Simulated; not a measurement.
# CH6CaOSi: results and run times by method

CH6CaOSi has 10 atoms, and is taken here as neutral and with spin multiplicity 1. A run at the r²SCAN-D4/def2-SVP level (100 basis functions) needed 2.3 s, on 2 threads of an Arm Neoverse V1.

Neighbour distances include: Ca–Si 3.01 Å, Ca–O 1.97 Å, Ca–C 2.33 Å, Si–O 1.57 Å. Single points, computed with an electronic-structure code. Hardware for each run: 2 threads of an Arm Neoverse V1.

| Method | Basis | Energy (hartree) | Wall time | Notes |
| --- | --- | --- | --- | --- |
| r²SCAN-D4 | def2-SVP (100 functions) | −1083.67895 | 2.3 s | no search from other starts |
| HF | STO-3G (38 functions) | −1070.19589 | 0.18 s |  |

No cost ratio is given, since the runs differ in settings.

The r²SCAN-D4/def2-SVP run was launched with `dft run input.yaml --threads 2 --pin off --max-ram 4350MiB --events-out events.jsonl --progress --plain --runs-dir runs`.

Each time is the wall time of a single run on a shared host, where other jobs can slow it. The times of the program are those of a development build of December 2026. Unless noted, its times include a search for a lower state from other starts. The results hold for the settings shown, and need not be converged.
